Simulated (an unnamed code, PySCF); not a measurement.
# How long does PBE0 take for C4H10P2?

C4H10P2 (SMILES C=CCP(C)P) has 16 atoms, and is taken here as neutral and with spin multiplicity 1. An NMR calculation at the PBE0/pcSseg-1 level (166 basis functions) took 18 s in PySCF, on 1 thread of an Arm Neoverse V2.

Neighbour distances include: P–P 2.18 Å, C–P 1.86 to 1.88 Å, C–C 1.32 to 1.49 Å, P–H 1.39 Å. NMR calculations, run with PySCF 2.14.0 (with in-house routines). Settings: density fitting. Each run used 1 thread of an Arm Neoverse V2.

| Method | Basis | Mean C shielding (ppm) | Mean H shielding (ppm) | HOMO–LUMO gap (eV) | Wall time | Notes |
| --- | --- | --- | --- | --- | --- | --- |
| KT3 | pcSseg-1 (166 functions) | 108.7 | 28.89 | 4.52 | 22 s |  |
| B97-2 | def2-SVP (142 functions) | 120.1 | 29.14 | 6.23 | 7.7 s |  |
| PBE0 | pcSseg-1 (166 functions) | 105.2 | 28.77 | 6.44 | 18 s | also field gradients |

No ratio to KT3/pcSseg-1 is drawn for B97-2/def2-SVP or PBE0/pcSseg-1, since the runs differ in settings.

Another geometry was used too. Neighbour distances include: P–P 2.18 Å, C–P 1.85 to 1.88 Å, C–C 1.32 to 1.49 Å, P–H 1.39 Å. Single point, run with the unnamed code. Settings: def2-SVP (142 functions); no search from other starts; r²SCAN-D4. Result: energy −840.64290 hartree.

The r²SCAN-D4/def2-SVP run was launched with `dft run input.yaml --threads 4 --pin off --max-ram 7830MiB --events-out events.jsonl --progress --plain --runs-dir runs`.

Each time is the wall time of a single run on a shared host, where other jobs can slow it. The unnamed code was a development build of December 2026. The results hold for the settings shown, and need not be converged.
